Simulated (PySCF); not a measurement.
# The cost of calculations on C5H3NO2

C5H3NO2 (SMILES COC(=O)C#CC#N) has 11 atoms, and is taken here as neutral and with spin multiplicity 1. An NMR calculation at the PBE0/pcSseg-1 level (151 basis functions) took 26 s in PySCF, on 1 thread of an Arm Neoverse N1.

Neighbour distances: C–O 1.30 to 1.46 Å, C–N 1.19 Å, C–C 1.21 to 1.53 Å, C–H 1.04 to 1.21 Å. TDDFT calculation with polarisability, computed with PySCF 2.14.0 (with in-house routines). Settings: def2-SVPD (190 functions); density fitting. CAM-B3LYP (5 singlets and 2 triplets) took 50 s on 1 thread of an Arm Neoverse N1. Result: lowest singlet excitation 3.83 eV, HOMO–LUMO gap 7.96 eV.

The geometry is the same as above. NMR calculation with field gradients, run with PySCF 2.14.0 (with in-house routines). Settings: pcSseg-1 (151 functions); density fitting. PBE0 took 26 s on 1 thread of an Arm Neoverse N1. Result: mean C shielding 82.4 ppm, mean H shielding 26.45 ppm, HOMO–LUMO gap 5.45 eV.

Times are wall-clock times, each measured once on a shared host, where other jobs can slow it. The results hold for the settings shown, and need not be converged.
